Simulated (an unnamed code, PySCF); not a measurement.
C5H3F3N2 at 4 levels of theory: results, times and hardware

C5H3F3N2 (SMILES FC(F)(F)c1ncccn1) has 13 atoms, and is taken here as neutral and with spin multiplicity 1. A run at the CCSD(T)/def2-SVP level (155 basis functions) needed 5.8 min in the unnamed code, on 2 threads of an AMD EPYC (Zen 3).

Neighbour distances: C–F 1.33 to 1.34 Å, C–N 1.33 Å, C–C 1.39 to 1.52 Å, C–H 1.09 to 1.10 Å. Single points, computed with the unnamed code. Hardware for each run: 2 threads of an AMD EPYC (Zen 3).

Method   Basis                       Energy (hartree)  Correlation energy (hartree)  Wall time  Notes
MP2      def2-TZVPP (352 functions)  −600.44632        −1.89647                      76 s       10 frozen orbitals
CCSD(T)  def2-SVP (155 functions)    −599.41831        −1.58054                      5.8 min    10 frozen orbitals

No cost ratio is given, since the runs differ in settings.

Another geometry was used too. Neighbour distances: C–F 1.34 Å, C–N 1.32 Å, C–C 1.39 to 1.52 Å, C–H 1.08 Å. NMR calculation, run with PySCF 2.14.0 (with in-house routines). Settings: pcSseg-1 (185 functions); density fitting; PBE0. Result: mean C shielding 37.0 ppm, mean H shielding 23.08 ppm, HOMO–LUMO gap 6.18 eV.

Neighbour distances: C–F 1.34 Å, C–N 1.32 Å, C–C 1.39 to 1.52 Å, C–H 1.08 Å. Single point, computed with the unnamed code. Settings: def2-SVP (155 functions); no search from other starts. r²SCAN-D4 took 11 s on 2 threads of an AMD EPYC (Zen 3). Result: energy −600.62616 hartree, HOMO–LUMO gap 4.05 eV.

The CCSD(T)/def2-SVP run was launched with:
    dft run input.yaml --threads 2 --pin off --max-ram 5220MiB --events-out events.jsonl --progress --plain --runs-dir runs

Times are wall-clock times, each measured once on a host shared with other jobs, which makes it rough. The unnamed code was a development build of December 2026, and later builds may differ in speed. Unless noted, its times include a search for a lower state from other starts. The results hold for the settings shown, and need not be converged.
